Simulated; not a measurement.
# What PBEsol and r²SCAN cost for NiSbS

The system is a crystal of composition NiSbS. A run at the r²SCAN level (12 atoms, 5×5×5 k mesh) took 11 s, on 4 threads of an Intel Xeon Platinum 8375C (Ice Lake). Every run below took under a minute.

Cell: 12 atoms, space group P2_13, edges of 5.910 Å, angles of 90°, 17.20 Å³ per atom. Single points with forces and stress, computed with an electronic-structure code. Settings: no spin polarisation.
- PBEsol (plane waves to 420 eV with PAW; 6×6×6 mesh; also populations): 37 s on 2 threads of an Arm Neoverse V1; no gap, pressure −0.9 GPa, largest force 1.309 eV/Å
- r²SCAN (plane waves to 500 eV with PAW (an earlier set); 5×5×5 mesh): 11 s on 4 threads of an Intel Xeon Platinum 8375C (Ice Lake); no gap, pressure 2.8 GPa, largest force 1.138 eV/Å

No ratio is drawn from the two times, since the runs differ in hardware and settings. The forces show that the atoms are well away from equilibrium.

The r²SCAN run was launched with `dft run input.yaml --threads 4 --pin off --max-ram 10240MiB --backend cpu --events-out ev --progress --plain --runs-dir out`.

Times are wall-clock times, each measured once on a host shared with other jobs, which makes it rough. The times of the program are those of a development build of December 2026. Results belong to these settings; their convergence is not shown here.
